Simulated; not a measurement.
# How long does r²SCAN take for K2MoO4?

The system is a crystal of composition K2MoO4. A run at the r²SCAN level (14 atoms, 4×4×3 k mesh) finished in 53 s, on 1 thread of an Arm Neoverse V2.

Cell: 14 atoms, space group C2/m, edges of 6.868, 6.868 and 7.507 Å, angles of 112.8°, 112.8° and 52.2°, 18.01 Å³ per atom. Single points with forces, stress, populations and field gradients, run with an electronic-structure code. Settings: a 4×4×3 k mesh; no spin polarisation. Each run used 1 thread of an Arm Neoverse V2.

| Method | Basis | Gap (eV) | Pressure (GPa) | Largest force (eV/Å) | Wall time |
| --- | --- | --- | --- | --- | --- |
| PBE | PAW, 420 eV | 4.42 | 3.0 | 0.435 | 24 s |
| r²SCAN | PAW, 500 eV | 4.83 | 0.2 | 0.036 | 53 s |

No ratio is drawn from the two times, since the runs differ in settings.

The r²SCAN run was launched with `dft run input.yaml --threads 1 --pin off --max-ram 2560MiB --backend cpu --events-out ev --progress --plain --runs-dir out`.

Each time is the wall time of a single run on a host shared with other jobs, which makes it rough. The program was a development build of December 2026, and later builds may differ in speed. Gaps are read on the k mesh, which can miss the band edges. Results belong to these settings; their convergence is not shown here.
